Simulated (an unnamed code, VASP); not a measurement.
The cost of calculations on AgO

The system is a crystal of composition AgO. A relaxation of cell and atoms at the r²SCAN+rVV10 level (4 atoms, 8×8×8 k mesh) took 74 s in the unnamed code, on 2 threads of an AMD EPYC 7R13 (Zen 3).

Starting cell: 4 atoms, space group Cmcm, edges of 6.514, 6.514 and 3.030 Å, angles of 117.7°, 117.7° and 27°, 12.84 Å³ per atom. Relaxation of cell and atoms, run with the unnamed code. Further output: fields on a grid. Settings: plane waves to 500 eV with PAW; an 8×8×8 k mesh; no spin polarisation. r²SCAN+rVV10 took 74 s on 2 threads of an AMD EPYC 7R13 (Zen 3). Result: relaxed volume 12.68 Å³/atom, no gap.

The cell is the same as at the start above. Single point with forces and stress, run with VASP 6.6.1. Settings: plane waves to 600 eV with PAW (Ag, O); an 8×8×6 k mesh; no spin polarisation; PBEsol. Result: no gap, pressure −0.4 GPa, largest force 0.010 eV/Å.

The r²SCAN+rVV10 run was launched with:
    dft run input.yaml --threads 2 --pin off --max-ram 20275MiB --backend cpu --events-out ev --progress --plain --runs-dir out

Times are wall-clock times, each measured once on a host shared with other jobs, which makes it rough. The times of the unnamed code are those of a development build of December 2026. Results belong to these settings; their convergence is not shown here.
